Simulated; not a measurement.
# Timings for GePSeF: HF and r²SCAN

GePSeF (SMILES F[P]=[Ge]=[Se]) has 4 atoms, and is taken here as neutral and with spin multiplicity 1. A run at the r²SCAN-D4/def2-SVP level (96 basis functions) took 1.7 s, on 2 threads of an Arm Neoverse V1. Every run below took under ten seconds.

Neighbour distances: Ge–Se 2.18 Å, Ge–P 2.24 Å, P–F 1.65 Å. Single points, run with an electronic-structure code. Each one ran with 2 threads of an Arm Neoverse V1.
- r²SCAN-D4 (def2-SVP, 96 functions; no search from other starts): 1.7 s; energy −4918.94528 hartree
- HF (STO-3G, 50 functions): 0.48 s; energy −4860.19473 hartree

No cost ratio is given, since the runs differ in settings.

The r²SCAN-D4/def2-SVP run was launched with `dft run input.yaml --threads 2 --pin off --max-ram 4350MiB --events-out events.jsonl --progress --plain --runs-dir runs`.

Each time is the wall time of a single run on a shared host, where other jobs can slow it. The program was a development build of December 2026, and later builds may differ in speed. Unless noted, its times include a search for a lower state from other starts. The results hold for the settings shown, and need not be converged.
